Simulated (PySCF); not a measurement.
# C7H15B: results and run times by method

C7H15B (SMILES CB1CCCCC1C) has 23 atoms, and is taken here as neutral and with spin multiplicity 1. An NMR calculation at the PBE0/pcSseg-1 level (211 basis functions) took 46 s in PySCF, on 1 thread of an Arm Neoverse V2. Every run below took under a minute.

Neighbour distances: C–C 1.52 to 1.54 Å, B–C 1.57 to 1.58 Å, C–H 1.10 to 1.11 Å. NMR calculations, computed with PySCF 2.14.0 (with in-house routines). Settings: pcSseg-1 (211 functions); density fitting. Each one ran with 1 thread of an Arm Neoverse V2.

| Method | Mean C shielding (ppm) | Mean H shielding (ppm) | HOMO–LUMO gap (eV) | Wall time | Notes |
| --- | --- | --- | --- | --- | --- |
| PBE0 | 159.7 | 30.09 | 7.23 | 46 s | also field gradients and fields on a grid |
| ωB97X-D | 160.8 | 30.26 | 11.01 | 52 s |  |

No ratio is drawn from the two times, since the runs differ in settings.

Times are wall-clock times, each measured once on a host shared with other jobs, which makes it rough. The results hold for the settings shown, and need not be converged.
